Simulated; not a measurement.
# How long does PBE0 take for Li7?

Li7 has 7 atoms, and is taken here with a charge of +1 and with spin multiplicity 3, which need not be its ground state. A run at the PBE0/def2-TZVP level (98 basis functions) needed 3.7 s, on 4 threads of an Arm Neoverse V1. Every run below took under ten seconds.

Neighbour distances: Li–Li 2.56 to 3.03 Å. Single points, run with an electronic-structure code. Settings: def2-TZVP (98 functions); unrestricted; no search from other starts. Each one ran with 4 threads of an Arm Neoverse V1.
- PBE (started from an earlier run): 4.4 s; energy −52.28009 hartree
- r²SCAN (started from an earlier run): 6.5 s; energy −52.40254 hartree
- PBE0: 3.7 s; energy −52.30855 hartree

No ratio to PBE is drawn for r²SCAN or PBE0, because of different settings or a start from an earlier run.

The PBE0 run was launched with `dft run in.yaml --threads 4 --pin off --events-out ev --progress --plain --max-ram 3916MiB`.

Times are wall-clock times, each measured once on a host shared with other jobs, which makes it rough. The program was a development build of December 2026, and later builds may differ in speed. The results hold for the settings shown, and need not be converged.
